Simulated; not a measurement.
CH3AgS at 10 levels of theory: results, times and hardware

CH3AgS (SMILES C[S][Ag]) has 6 atoms, and is taken here as neutral and with spin multiplicity 1. A run at the CCSD(T)/def2-QZVPP level (305 basis functions) finished in 6.0 s, on one NVIDIA H100 GPU and 2 threads of an AMD EPYC 7R13 (Zen 3). Every run below took under ten seconds.

Neighbour distances: Ag–S 2.31 Å, C–S 1.82 Å, C–H 1.09 Å. Single points, run with an electronic-structure code. Settings: core potential.

Method     Basis                       Energy (hartree)  Correlation energy (hartree)  HOMO–LUMO gap (eV)  Dipole (D)  Wall time  Hardware                                            Notes
LDA        def2-TZVPP (171 functions)  −583.12203        –                             1.41                –           1.7 s      2 threads, AMD EPYC 7R13 (Zen 3)
BLYP-D4    def2-TZVPP (171 functions)  −585.08727        –                             1.38                –           3.4 s      2 threads, AMD EPYC 7R13 (Zen 3)
B97M-V     def2-TZVPP (171 functions)  −585.02009        –                             1.73                –           8.5 s      2 threads, AMD EPYC 7R13 (Zen 3)
r²SCAN-D4  def2-TZVPP (171 functions)  −585.12842        –                             1.83                3.38        5.5 s      2 threads, AMD EPYC 7R13 (Zen 3)                    also forces
HSE06-D4   def2-TZVPP (171 functions)  −584.92981        –                             2.52                –           2.9 s      2 threads, AMD EPYC 7R13 (Zen 3)
LC-ωPBE    def2-TZVPP (171 functions)  −585.00788        –                             7.64                –           2.3 s      2 threads, AMD EPYC 7R13 (Zen 3)
PBE0-D4    def2-TZVPP (171 functions)  −584.94053        –                             3.27                –           3.1 s      2 threads, AMD EPYC 7R13 (Zen 3)
PBE-QIDH   def2-TZVPP (171 functions)  −584.78823        –                             –                   –           5.0 s      2 threads, AMD EPYC 7R13 (Zen 3)                    6 frozen orbitals
RPA@PBE    def2-TZVPP (171 functions)  −584.74256        −1.49697                      –                   –           4.8 s      2 threads, AMD EPYC 7R13 (Zen 3)                    6 frozen orbitals
CCSD(T)    def2-TZVPP (171 functions)  −584.35468        −1.05908                      –                   –           3.1 s      1 × NVIDIA H100 + 2 threads, AMD EPYC 7R13 (Zen 3)  6 frozen orbitals
CCSD(T)    def2-QZVPP (305 functions)  −584.48119        −1.17008                      –                   –           6.0 s      1 × NVIDIA H100 + 2 threads, AMD EPYC 7R13 (Zen 3)  6 frozen orbitals

No ratio to LDA/def2-TZVPP is drawn for the higher levels, because of different hardware or settings or possibly different loads on the hosts.

The CCSD(T)/def2-QZVPP run was launched with:
    dft run in.yaml --threads 2 --pin off --events-out ev --progress --plain --max-ram 20480MiB --backend cuda --devices 0, --max-vram 18GiB

Each time is the wall time of a single run on a host shared with other jobs, which makes it rough. Other jobs may have used the GPU too. The program was a development build of December 2026, and later builds may differ in speed. Unless noted, its times include a search for a lower state from other starts. The results hold for the settings shown, and need not be converged.
